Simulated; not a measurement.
# Timings for MgCd3: PBE and r²SCAN

The system is a crystal of composition MgCd3. A run at the r²SCAN level (4 atoms, 12×12×12 k mesh) needed 1.8 min, on 1 thread of an Intel Xeon at 2.5 GHz (Skylake/Cascade Lake).

Starting cell: 4 atoms, space group I4/mmm, edges of 5.555 Å, angles of 132.5°, 132.5° and 69.5°, 22.87 Å³ per atom. Relaxation of cell and atoms, computed with an electronic-structure code. Settings: plane waves to 420 eV with PAW; a 6×6×6 k mesh; no spin polarisation. PBE took 49 s on 1 thread of an Intel Xeon at 2.5 GHz (Skylake/Cascade Lake). Result: relaxed volume 22.32 Å³/atom, no gap.

Another cell: 4 atoms, space group I4/mmm, edges of 5.480 Å, angles of 132.1°, 132.1° and 70.1°, 22.21 Å³ per atom. Single point with forces and stress, computed with an electronic-structure code. Settings: plane waves to 500 eV with PAW; a 12×12×12 k mesh; no spin polarisation. r²SCAN took 1.8 min on 1 thread of an Intel Xeon at 2.5 GHz (Skylake/Cascade Lake). Result: no gap, pressure −2.0 GPa.

The r²SCAN run was launched with `dft run input.yaml --threads 1 --pin off --max-ram 2560MiB --backend cpu --events-out ev --progress --plain --runs-dir out`.

Each time is the wall time of a single run on a host shared with other jobs, which makes it rough. The times of the program are those of a development build of December 2026. Results belong to these settings; their convergence is not shown here.
